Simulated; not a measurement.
# Al3Sb3H12: results and run times by method

Al3Sb3H12 has 18 atoms, and is taken here with a charge of +1 and with spin multiplicity 2. A run at the PBE0-D4/def2-SVP level (192 basis functions) needed 16 s, on 4 threads of an Arm Neoverse V1.

Neighbour distances include: Sb–Sb 2.85 Å, Al–Sb 2.68 to 3.22 Å, Al–Al 2.66 Å, Sb–H 1.74 to 1.84 Å. Single points, computed with an electronic-structure code. Settings: def2-SVP (192 functions); unrestricted; no search from other starts; core potential. Each one ran with 4 threads of an Arm Neoverse V1.
- PBE-D4 (started from an earlier run): 8.5 s; energy −1454.29011 hartree
- PBE0-D4: 16 s; energy −1454.39754 hartree
- r²SCAN0-D4 (started from an earlier run): 22 s; energy −1454.81054 hartree

No ratio to PBE-D4 is drawn for PBE0-D4 or r²SCAN0-D4, because of different settings or a start from an earlier run.

The PBE0-D4 run was launched with `dft run in.yaml --threads 4 --pin off --events-out ev --progress --plain --max-ram 4787MiB`.

Times are wall-clock times, each measured once on a shared host, where other jobs can slow it. The program was a development build of December 2026, and later builds may differ in speed. Results belong to these settings; their convergence is not shown here.
